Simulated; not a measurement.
# Timings for C2H7FSSi: BLYP, CCSD(T) and more

C2H7FSSi (SMILES C[Si](C)(F)S) has 12 atoms, and is taken here as neutral and with spin multiplicity 1. A run at the CCSD(T)/def2-TZVPP level (275 basis functions) finished in 3.8 min, on 4 threads of an Arm Neoverse V1. Every run below took under five minutes.

Neighbour distances include: Si–S 2.14 Å, Si–F 1.60 Å, Si–C 1.85 Å, S–H 1.34 Å. Single points, computed with an electronic-structure code. Each run used 4 threads of an Arm Neoverse V1.

| Method | Basis | Energy (hartree) | Correlation energy (hartree) | HOMO–LUMO gap (eV) | Dipole (D) | Wall time | Notes |
| --- | --- | --- | --- | --- | --- | --- | --- |
| BLYP-D4 | def2-TZVPP (275 functions) | −868.13552 | – | 5.43 | – | 2.4 s |  |
| revPBE-D4 | def2-TZVPP (275 functions) | −868.01304 | – | 5.56 | – | 2.4 s |  |
| B97M-V | def2-TZVPP (275 functions) | −867.97817 | – | 6.10 | – | 11 s |  |
| r²SCAN-D4 | def2-TZVPP (275 functions) | −868.04352 | – | 6.22 | 2.72 | 6.0 s | also forces |
| HSE06-D4 | def2-TZVPP (275 functions) | −867.71161 | – | 6.90 | – | 4.1 s |  |
| PBE0-D4 | def2-TZVPP (275 functions) | −867.73546 | – | 7.68 | – | 3.8 s |  |
| r²SCANh-D4 | def2-TZVPP (275 functions) | −868.03279 | – | 7.00 | – | 6.5 s |  |
| PBE-QIDH | def2-TZVPP (275 functions) | −867.53876 | – | – | – | 7.0 s | 13 frozen orbitals |
| MP2 | def2-QZVPP (521 functions) | −866.95327 | −0.97676 | – | – | 28 s | 13 frozen orbitals |
| RPA@PBE | def2-TZVPP (275 functions) | −867.38443 | −1.49619 | – | – | 6.0 s | 13 frozen orbitals |
| CCSD(T) | def2-TZVPP (275 functions) | −866.93941 | −0.99199 | – | – | 3.8 min | 13 frozen orbitals |

On like hardware and at like settings, PBE-QIDH/def2-TZVPP took about 3.0 times as long as BLYP-D4/def2-TZVPP, RPA@PBE/def2-TZVPP about 2.6 times and CCSD(T)/def2-TZVPP about 97 times. No ratio to BLYP-D4/def2-TZVPP is drawn for r²SCAN-D4/def2-TZVPP or MP2/def2-QZVPP, since the runs differ in settings.

The CCSD(T)/def2-TZVPP run was launched with `dft run in.yaml --threads 4 --pin off --events-out ev --progress --plain --max-ram 10444MiB`.

Each time is the wall time of a single run on a host shared with other jobs, which makes it rough. The program was a development build of December 2026, and later builds may differ in speed. Unless noted, its times include a search for a lower state from other starts. Results belong to these settings; their convergence is not shown here.
